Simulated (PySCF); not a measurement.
C12H10BrN2O: results and run times by method

C12H10BrN2O (SMILES O=C(C[n+]1ccncc1)c1ccc(Br)cc1) has 26 atoms, and is taken here with a charge of +1 and with spin multiplicity 1. An NMR calculation at the B3LYP/pcSseg-1 level (346 basis functions) needed 2.7 min in PySCF, on 1 thread of an Intel Xeon Platinum 8375C (Ice Lake). Every run below took under five minutes.

Neighbour distances include: C–Br 1.89 Å, C–O 1.21 Å, C–N 1.32 to 1.43 Å, C–C 1.38 to 1.58 Å. NMR calculations, computed with PySCF 2.14.0 (with in-house routines). Settings: pcSseg-1 (346 functions); density fitting. Each one ran with 1 thread of an Intel Xeon Platinum 8375C (Ice Lake).

Method  Mean C shielding (ppm)  Mean H shielding (ppm)  HOMO–LUMO gap (eV)  Wall time
PBE     41.8                    23.66                   1.42                3.4 min
B3LYP   38.2                    23.80                   2.75                2.7 min
PBE0    44.1                    23.57                   3.16                2.4 min

At the same numerical settings on the same kind of machine, PBE0 took about 0.72 times as long as PBE. A ratio under one can come from fewer iterations or a quieter host. No ratio to PBE is drawn for B3LYP, because of possibly different loads on the hosts.

Each time is the wall time of a single run on a host shared with other jobs, which makes it rough. The results hold for the settings shown, and need not be converged.
